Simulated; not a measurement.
# How long does r²SCAN take for BiP3S2?

The system is a crystal of composition BiP3S2. A run at the r²SCAN level (12 atoms, 4×10×6 k mesh) took 8.8 min, on 1 thread of an Intel Xeon 6975P-C (Granite Rapids).

Cell: 12 atoms, space group Pc, edges of 11.036, 3.516 and 6.660 Å, angles of 90°, 98.7° and 90°, 21.29 Å³ per atom. Single points with forces, stress, bands on a path, DOS, populations and fields on a grid, run with an electronic-structure code. Settings: a 4×10×6 k mesh; no spin polarisation. Each one ran with 1 thread of an Intel Xeon 6975P-C (Granite Rapids).
- PBE (plane waves to 420 eV with PAW): 5.0 min; no gap, pressure 0.0 GPa, largest force 0.007 eV/Å
- r²SCAN (plane waves to 500 eV with PAW): 8.8 min; no gap, pressure −1.2 GPa, largest force 0.351 eV/Å

No cost ratio is given, since the runs differ in settings.

The r²SCAN run was launched with `dft run input.yaml --threads 1 --pin off --max-ram 2560MiB --backend cpu --events-out ev --progress --plain --runs-dir out`.

Each time is the wall time of a single run on a host shared with other jobs, which makes it rough. The program was a development build of December 2026, and later builds may differ in speed. Results belong to these settings; their convergence is not shown here.
